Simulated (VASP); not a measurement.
# The cost of calculations on ThLu

The system is a crystal of composition ThLu. A run at the r²SCAN level (2 atoms, 12×12×12 k mesh) finished in 70 min in VASP, with 1 MPI rank on an Intel Xeon.

Cell: 2 atoms, space group R-3m, edges of 6.022 Å, angles of 34.2°, 30.72 Å³ per atom. Single points with forces and stress, run with VASP 6.6.1. Settings: no spin polarisation. Each one ran with 1 MPI rank on an Intel Xeon.

| Method | Basis | k mesh | Gap (eV) | Pressure (GPa) | Wall time | Notes |
| --- | --- | --- | --- | --- | --- | --- |
| PBE | PAW (Lu, Th), 600 eV | 6×6×6 | none | 0.1 | 2.4 min | also fields on a grid |
| r²SCAN | PAW (Lu, Th), 800 eV | 12×12×12 | none | −0.3 | 70 min |  |

No cost ratio is given, since the runs differ in settings. The time of r²SCAN includes a first step with PBE, which took 19 min.

Each step of the r²SCAN run was launched with `mpirun -np 1 vasp_std > vasp.out`.

Times are wall-clock times, each measured once on a host shared with other jobs, which makes it rough. The results hold for the settings shown, and need not be converged.
